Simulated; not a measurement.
# The cost of calculations on C5H3FO2S

C5H3FO2S (SMILES Oc1occc(=S)c1F) has 12 atoms, and is taken here as neutral and with spin multiplicity 1. A run at the r²SCAN-D4/def2-SVP level (145 basis functions) needed 2.6 s, on 4 threads of an Arm Neoverse V1.

Neighbour distances include: C–S 1.65 Å, C–F 1.34 Å, C–O 1.33 to 1.36 Å, C–C 1.34 to 1.44 Å. Single points, run with an electronic-structure code. Each run used 4 threads of an Arm Neoverse V1.
- r²SCAN-D4 (def2-SVP, 145 functions; no search from other starts): 2.6 s; energy −840.07431 hartree
- HF (STO-3G, 52 functions): 0.28 s; energy −827.58199 hartree

No cost ratio is given, since the runs differ in settings.

The r²SCAN-D4/def2-SVP run was launched with `dft run input.yaml --threads 4 --pin off --max-ram 7830MiB --events-out events.jsonl --progress --plain --runs-dir runs`.

Each time is the wall time of a single run on a shared host, where other jobs can slow it. The program was a development build of December 2026, and later builds may differ in speed. Unless noted, its times include a search for a lower state from other starts. The results hold for the settings shown, and need not be converged.
